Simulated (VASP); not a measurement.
The cost of calculations on Ba8F17

The system is a supercell of composition Ba8F17. A run at the PBE0 level (25 atoms, 1×1×1 k mesh) took 2.8 min in VASP, on one NVIDIA H100 GPU and 1 MPI rank on an Intel Xeon Platinum 8481C (Sapphire Rapids).

Cell: 25 atoms, edges of 8.833 Å, angles of 60°, 19.49 Å³ per atom. Single point with forces, stress and populations, computed with VASP 6.6.1. Settings: plane waves to 520 eV with PAW (Ba_sv, F); a 1×1×1 k mesh; spin-polarised; total moment held. PBE0 (PRECFOCK = Fast) took 2.8 min on one NVIDIA H100 GPU and 1 MPI rank on an Intel Xeon Platinum 8481C (Sapphire Rapids). Result: pressure 0.5 GPa, largest force 0.058 eV/Å, net moment 1.00 μB.

The time of PBE0 includes a first step with PBE, which took 68 s.

Cell: 25 atoms, edges of 8.833 Å, angles of 60°, 19.49 Å³ per atom. Its atoms' positions may differ from those above. Single point with forces, stress, populations and field gradients, run with VASP 6.6.1. Settings: plane waves to 520 eV with PAW (Ba_sv, F); a 2×2×2 shifted k mesh; spin-polarised; total moment held. PBE took 12 min with 4 MPI ranks on an Intel Xeon Platinum 8375C (Ice Lake). Result: pressure 1.7 GPa, largest force 0.114 eV/Å, net moment 1.00 μB.

Each step of the PBE0 run was launched with:
    mpirun -np 1 vasp_gam > vasp.out

Each time is the wall time of a single run on a shared host, where other jobs can slow it. Other jobs may have used the GPU too. The 1×1×1 mesh is coarse, and a denser one would cost more. The results hold for the settings shown, and need not be converged.
